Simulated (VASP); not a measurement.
# The cost of calculations on CoO

The system is a periodic cell of composition CoO. A run at the r²SCAN+U level (2 atoms, 9×9×9 shifted k mesh) finished in 8.5 min in VASP, with 1 MPI rank on an Intel Xeon.

Cell: 2 atoms, edges of 2.843, 2.869 and 2.823 Å, angles of 89.6°, 91.1° and 89.3°, 11.51 Å³ per atom. Single points with forces, stress and populations, computed with VASP 6.6.1. Settings: a 9×9×9 shifted k mesh; spin-polarised. Each run used 1 MPI rank on an Intel Xeon.
- revPBE (plane waves to 600 eV with PAW (Co, O)): 2.6 min; no gap, pressure −21.9 GPa, largest force 0.142 eV/Å, net moment 3.00 μB
- r²SCAN+U (plane waves to 660 eV with PAW (Co, O); U = 2 eV on Co; also fields on a grid): 8.5 min; gap 0.69 eV, pressure −30.1 GPa, largest force 0.119 eV/Å, net moment 3.00 μB

No ratio is drawn from the two times, since the runs differ in settings. The time of r²SCAN+U includes a first step with PBE, which took 2.6 min.

Each step of the r²SCAN+U run was launched with `mpirun -np 1 vasp_std > vasp.out`.

Each time is the wall time of a single run on a host shared with other jobs, which makes it rough. Gaps are read on the k mesh, which can miss the band edges. Results belong to these settings; their convergence is not shown here.
